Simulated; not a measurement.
The cost of calculations on InH5SeO3

InH5SeO3 has 10 atoms, and is taken here as neutral and with spin multiplicity 1. A run at the r²SCAN-D4/def2-SVP level (125 basis functions) finished in 3.3 s, on 2 threads of an Arm Neoverse V2.

Neighbour distances include: In–Se 3.13 Å, In–O 1.94 to 2.26 Å, Se–O 1.64 Å, In–H 1.65 Å. Single points, run with an electronic-structure code. Each run used 2 threads of an Arm Neoverse V2.

Method     Basis                     Energy (hartree)  HOMO–LUMO gap (eV)  Wall time  Notes
r²SCAN-D4  def2-SVP (125 functions)  −2819.80261       5.13                3.3 s      no search from other starts; core potential
HF         STO-3G (65 functions)     −8280.72572       –                   0.82 s

No ratio is drawn from the two times, since the runs differ in settings.

The r²SCAN-D4/def2-SVP run was launched with:
    dft run input.yaml --threads 2 --pin off --max-ram 5220MiB --events-out events.jsonl --progress --plain --runs-dir runs

Times are wall-clock times, each measured once on a host shared with other jobs, which makes it rough. The times of the program are those of a development build of December 2026. Unless noted, its times include a search for a lower state from other starts. Results belong to these settings; their convergence is not shown here.
